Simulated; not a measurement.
# The cost of calculations on MgHfAu2

The system is a crystal of composition MgHfAu2. A relaxation of cell and atoms at the r²SCAN level (4 atoms, 12×12×12 k mesh) needed 3.1 min, on 1 thread of an Arm Neoverse V1. Every run below took under five minutes.

Starting cell: 4 atoms, space group Fm-3m, edges of 4.740 Å, angles of 60°, 18.83 Å³ per atom. Relaxation of cell and atoms, run with an electronic-structure code. Settings: plane waves to 500 eV with PAW; a 12×12×12 k mesh; no spin polarisation. r²SCAN took 3.1 min on 1 thread of an Arm Neoverse V1. Result: relaxed volume 18.38 Å³/atom, no gap.

Starting cell: 4 atoms, space group Fm-3m, edges of 4.696 Å, angles of 60°, 18.31 Å³ per atom. Relaxation of cell and atoms, run with an electronic-structure code. Settings: plane waves to 420 eV with PAW; a 4×4×4 k mesh; no spin polarisation. PBE took 9.7 s on 1 thread of an Arm Neoverse V1. Result: relaxed volume 18.83 Å³/atom, no gap.

The r²SCAN run was launched with `dft run input.yaml --threads 1 --pin off --max-ram 2560MiB --backend cpu --events-out ev --progress --plain --runs-dir out`.

Each time is the wall time of a single run on a host shared with other jobs, which makes it rough. The times of the program are those of a development build of December 2026. Results belong to these settings; their convergence is not shown here.
